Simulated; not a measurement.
In3SbO4 at 2 levels of theory: results, times and hardware

The system is a crystal of composition In3SbO4. A run at the r²SCAN level (8 atoms, 10×6×4 k mesh) needed 1.8 min, on 1 thread of an Intel Xeon Platinum 8259CL (Cascade Lake).

Cell: 8 atoms, space group Pmm2, edges of 3.243, 5.920 and 7.472 Å, angles of 90°, 17.94 Å³ per atom. Single points with forces and stress, computed with an electronic-structure code. Settings: no spin polarisation. Each run used 1 thread of an Intel Xeon Platinum 8259CL (Cascade Lake).

Method  Basis        k mesh  Gap (eV)  Pressure (GPa)  Largest force (eV/Å)  Wall time
PBE     PAW, 420 eV  6×4×4   none      0.0             0.079                 23 s
r²SCAN  PAW, 500 eV  10×6×4  none      −4.2            0.342                 1.8 min

No cost ratio is given, since the runs differ in settings.

The r²SCAN run was launched with:
    dft run input.yaml --threads 1 --pin off --max-ram 2560MiB --backend cpu --events-out ev --progress --plain --runs-dir out

Times are wall-clock times, each measured once on a shared host, where other jobs can slow it. The program was a development build of December 2026, and later builds may differ in speed. Results belong to these settings; their convergence is not shown here.
